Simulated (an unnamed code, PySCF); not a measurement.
# MnH at 16 levels of theory: results, times and hardware

MnH (SMILES [MnH]) has 2 atoms, and is taken here as neutral and with spin multiplicity 5, which need not be its ground state. A run at the full CI/STO-3G level (19 basis functions) took 18 s in the unnamed code, on 1 thread of an Arm Neoverse V1. Every run below took under five minutes.

Neighbour distances: Mn–H 1.62 Å. Single points, computed with the unnamed code. Settings: STO-3G (19 functions); unrestricted. Each one ran with 1 thread of an Arm Neoverse V1.

| Method | Energy (hartree) | Correlation energy (hartree) | Wall time | Notes |
| --- | --- | --- | --- | --- |
| PBE | −1138.89886 | – | 7.5 s |  |
| revPBE | −1139.06453 | – | 5.4 s |  |
| r²SCAN | −1139.20397 | – | 14 s |  |
| HF | −1138.20742 | – | 0.40 s |  |
| HSE06 | −1138.99159 | – | 4.5 s |  |
| PBE0 | −1139.00060 | – | 3.6 s |  |
| ωB97M-V | −1139.25348 | – | 46 s |  |
| B2PLYP | −1138.96051 | – | 4.5 s | 5 frozen orbitals |
| MP2 | −1138.27993 | −0.07250 | 0.67 s | 5 frozen orbitals |
| RPA@PBE | −1138.39436 | −0.19826 | 9.9 s | 5 frozen orbitals |
| CCSD(T) | −1138.30891 | −0.10149 | 0.95 s | 5 frozen orbitals |
| CCSDT | −1138.30953 | −0.10210 | 3.3 s | 5 frozen orbitals |
| CCSDT(Q) | −1138.30963 | −0.10221 | 5.7 s | 5 frozen orbitals |
| CCSDTQ | −1138.30968 | −0.10226 | 94 s | 5 frozen orbitals |
| full CI | −1138.30960 | – | 18 s | 5 frozen orbitals |

No ratio to PBE is drawn for the higher levels, because of different settings or searches for a lower state. ⟨S²⟩ of the unrestricted determinant reaches 6.26, against 6.00 for a pure spin state. CCSDTQ lies 0.77 millihartree below CCSD(T).

The geometry is the same as above. Single points, computed with PySCF 2.14.0. Settings: STO-6G (19 functions); unrestricted.

| Method | Energy (hartree) | Correlation energy (hartree) | Dipole (D) | Notes |
| --- | --- | --- | --- | --- |
| PBE | −1146.29102 | – | 0.30 |  |
| r²SCAN | −1146.59038 | – | 0.42 |  |
| B3LYP | −1146.58050 | – | 0.36 |  |
| B2PLYP | −1146.28235 | – | – | 5 frozen orbitals |
| MP2 | −1145.42297 | −0.07086 | – | 5 frozen orbitals |

⟨S²⟩ of the unrestricted determinant reaches 7.00, against 6.00 for a pure spin state.

The full CI/STO-3G run was launched with `dft run molecule.yaml --threads 1 --pin off --max-ram 2610MiB --events-out events.jsonl --progress --plain --runs-dir runs`.

Each time is the wall time of a single run on a host shared with other jobs, which makes it rough. The unnamed code was a development build of December 2026, and later builds may differ in speed. Unless noted, its times include a search for a lower state from other starts. The results hold for the settings shown, and need not be converged.
